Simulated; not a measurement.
# The cost of calculations on C9H24AlN

C9H24AlN has 35 atoms, and is taken here with a charge of +1 and with spin multiplicity 2. A run at the PBE0-D4/def2-SVP level (278 basis functions) finished in 65 s, on 4 threads of an Arm Neoverse V1. Every run below took under five minutes.

Neighbour distances include: Al–N 2.14 Å, Al–C 2.01 Å, C–N 1.48 Å, C–C 1.54 Å. Single points, computed with an electronic-structure code. Settings: def2-SVP (278 functions); unrestricted; no search from other starts. Each run used 4 threads of an Arm Neoverse V1.

| Method | Energy (hartree) | Wall time | Notes |
| --- | --- | --- | --- |
| PBE-D4 | −653.25441 | 14 s | started from an earlier run |
| B97M-V | −653.86896 | 65 s | started from an earlier run |
| PBE0-D4 | −653.35050 | 65 s |  |

No ratio to PBE-D4 is drawn for B97M-V or PBE0-D4, because of different settings or a start from an earlier run.

The PBE0-D4 run was launched with `dft run in.yaml --threads 4 --pin off --events-out ev --progress --plain --max-ram 6963MiB`.

Times are wall-clock times, each measured once on a host shared with other jobs, which makes it rough. The times of the program are those of a development build of December 2026. Results belong to these settings; their convergence is not shown here.
